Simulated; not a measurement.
# C4H4BN3 at 3 levels of theory: results, times and hardware

C4H4BN3 (SMILES Bc1cc(C#N)n[nH]1) has 12 atoms, and is taken here as neutral and with spin multiplicity 1. A run at the CCSD(T)/def2-SVP level (132 basis functions) finished in 23 s, on 2 threads of an Intel Xeon Platinum 8375C (Ice Lake). Every run below took under a minute.

Neighbour distances include: N–N 1.30 Å, C–N 1.16 to 1.37 Å, C–C 1.40 to 1.43 Å, B–C 1.53 Å. Single points, run with an electronic-structure code. Hardware for each run: 2 threads of an Intel Xeon Platinum 8375C (Ice Lake).

| Method | Basis | Energy (hartree) | Correlation energy (hartree) | Wall time | Notes |
| --- | --- | --- | --- | --- | --- |
| MP2 | def2-TZVPP (304 functions) | −343.21347 | −1.30222 | 10 s | 8 frozen orbitals |
| CCSD(T) | def2-SVP (132 functions) | −342.67369 | −1.14932 | 23 s | 8 frozen orbitals |

No ratio is drawn from the two times, since the runs differ in settings.

Another geometry was used too. Neighbour distances include: N–N 1.31 Å, C–N 1.15 to 1.37 Å, C–C 1.39 to 1.41 Å, B–C 1.53 Å. Single point, run with an electronic-structure code. Settings: def2-SVP (132 functions); no search from other starts. r²SCAN-D4 took 2.0 s on 2 threads of an Intel Xeon Platinum 8375C (Ice Lake). Result: energy −343.43422 hartree, HOMO–LUMO gap 4.07 eV.

The CCSD(T)/def2-SVP run was launched with `dft run input.yaml --threads 2 --pin off --max-ram 5220MiB --events-out events.jsonl --progress --plain --runs-dir runs`.

Each time is the wall time of a single run on a shared host, where other jobs can slow it. The times of the program are those of a development build of December 2026. Unless noted, its times include a search for a lower state from other starts. Results belong to these settings; their convergence is not shown here.
